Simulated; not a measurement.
# BNH4BrCl: results and run times by method

BNH4BrCl has 8 atoms, and is taken here as neutral and with spin multiplicity 1. A geometry optimisation at the PBE0/def2-SVP level (98 basis functions) took 45 s, on 2 threads of an Arm Neoverse V2. Every run below took under a minute.

Neighbour distances at the start include: B–Cl 1.83 Å, B–N 1.38 Å, Br–H 1.50 Å, N–H 1.01 Å. No bond of normal length joins BNH3Cl and HBr, which come within 2.57 Å. Geometry optimisation, computed with an electronic-structure code. Settings: def2-SVP (98 functions). PBE0 took 45 s on 2 threads of an Arm Neoverse V2. Result: energy −3115.38733 hartree, dipole 3.88 D.

Neighbour distances at the start include: B–Cl 1.77 Å, B–N 1.48 Å, Br–H 1.51 Å, N–H 1.02 Å. No bond of normal length joins BNH3Cl and HBr, which come within 2.25 Å. Geometry optimisation, run with an electronic-structure code. Settings: def2-SVP (98 functions). PBE-D4 took 21 s on 2 threads of an Arm Neoverse V2. Result: energy −3115.24971 hartree, dipole 3.07 D.

The PBE0 run was launched with `dft run input.yaml --threads 2 --pin off --max-ram 3072MiB --backend cpu --events-out ev --progress --plain --runs-dir out`.

Times are wall-clock times, each measured once on a shared host, where other jobs can slow it. The times of the program are those of a development build of December 2026. Unless noted, its times include a search for a lower state from other starts. Results belong to these settings; their convergence is not shown here.
